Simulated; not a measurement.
# What HF and r²SCAN cost for InAlBBrF

InAlBBrF has 5 atoms, and is taken here with a charge of +1 and with spin multiplicity 3, which need not be its ground state. A run at the r²SCAN-D4/def2-SVP level (104 basis functions) took 5.7 s, on 2 threads of an Arm Neoverse V1.

Neighbour distances: In–Br 2.99 Å, Al–Br 2.41 Å, Al–B 1.96 Å, B–F 1.30 Å. Single points, computed with an electronic-structure code. Settings: unrestricted. Hardware for each run: 2 threads of an Arm Neoverse V1.
- r²SCAN-D4 (def2-SVP, 104 functions; no search from other starts; core potential): 5.7 s; energy −3130.68801 hartree
- HF (STO-3G, 64 functions): 12 s; energy −8588.81566 hartree

No ratio is drawn from the two times, since the runs differ in settings.

The r²SCAN-D4/def2-SVP run was launched with `dft run input.yaml --threads 2 --pin off --max-ram 4350MiB --events-out events.jsonl --progress --plain --runs-dir runs`.

Times are wall-clock times, each measured once on a shared host, where other jobs can slow it. The program was a development build of December 2026, and later builds may differ in speed. Unless noted, its times include a search for a lower state from other starts. The results hold for the settings shown, and need not be converged.
